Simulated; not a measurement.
# What PBE and HSE06 cost for HO3I

The system is a crystal of composition HO3I. A run at the HSE06 level (20 atoms, 4×4×2 k mesh) finished in 1.9 min, on one NVIDIA H100 GPU and 2 threads of an AMD EPYC 7R13 (Zen 3). Every run below took under five minutes.

Cell: 20 atoms, space group P2_12_12_1, edges of 5.448, 5.781 and 7.585 Å, angles of 90°, 11.95 Å³ per atom. Single points with forces, stress and bands on a path, computed with an electronic-structure code. Settings: no spin polarisation. Hardware for each run: one NVIDIA H100 GPU and 2 threads of an AMD EPYC 7R13 (Zen 3).

| Method | Basis | k mesh | Gap (eV) | Pressure (GPa) | Largest force (eV/Å) | Wall time |
| --- | --- | --- | --- | --- | --- | --- |
| PBE | PAW, 420 eV | 6×4×4 | 3.24 | 6.4 | 0.782 | 12 s |
| r²SCAN | PAW, 500 eV | 6×4×4 | 3.61 | 1.1 | 0.078 | 14 s |
| HSE06 | PAW, 420 eV | 4×4×2 | 4.46 | −0.8 | 0.723 | 1.9 min |
| PBE0 | PAW, 420 eV | 4×4×2 | 5.20 | −0.9 | 0.737 | 2.6 min |

No ratio to PBE is drawn for r²SCAN, HSE06 or PBE0, since the runs differ in settings.

Starting cell: 20 atoms, space group P2_12_12_1, edges of 5.541, 5.875 and 7.736 Å, angles of 90°, 12.59 Å³ per atom. Relaxation of cell and atoms, computed with an electronic-structure code. Settings: plane waves to 500 eV with PAW (an earlier set); a 4×4×4 k mesh; no spin polarisation. r²SCAN took 1.9 min on 6 threads of an Intel Xeon Platinum 8559C (Emerald Rapids). Result: relaxed volume 12.62 Å³/atom, gap 3.75 eV.

The r²SCAN (relaxation) run was launched with `dft run input.yaml --threads 6 --pin off --max-ram 14336MiB --backend cpu --events-out ev --progress --plain --runs-dir out`.

Each time is the wall time of a single run on a host shared with other jobs, which makes it rough. Other jobs may have used the GPU too. The program was a development build of December 2026, and later builds may differ in speed. Gaps are read on the k mesh, which can miss the band edges. Results belong to these settings; their convergence is not shown here.
